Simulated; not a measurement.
# The cost of calculations on TiN2H6OClF

TiN2H6OClF has 12 atoms, and is taken here as neutral and with spin multiplicity 1. A geometry optimisation at the B3LYP/def2-SVP level (135 basis functions) needed 2.2 min, on 4 threads of an Arm Neoverse V1.

Neighbour distances at the start include: Ti–F 1.82 Å, Ti–O 1.79 Å, Ti–N 1.87 Å, Cl–H 1.33 Å. No bond of normal length joins TiN2H5OF and HCl, which come within 2.11 Å. Geometry optimisation, computed with an electronic-structure code. Settings: def2-SVP (135 functions). B3LYP took 2.2 min on 4 threads of an Arm Neoverse V1. Result: energy −1597.61068 hartree, dipole 3.94 D.

Neighbour distances at the start include: Ti–F 1.77 Å, Ti–O 1.89 Å, Ti–N 1.88 Å, Cl–H 1.34 Å. No bond of normal length joins TiN2H5OF and HCl, which come within 2.20 Å. Geometry optimisation, computed with an electronic-structure code. Settings: def2-SVP (135 functions). PBE took 41 s on 4 threads of an Arm Neoverse V2. Result: energy −1596.87413 hartree, dipole 5.12 D.

The B3LYP run was launched with `dft run input.yaml --threads 4 --pin off --max-ram 5120MiB --backend cpu --events-out ev --progress --plain --runs-dir out`.

Times are wall-clock times, each measured once on a host shared with other jobs, which makes it rough. The times of the program are those of a development build of December 2026. Unless noted, its times include a search for a lower state from other starts. The results hold for the settings shown, and need not be converged.
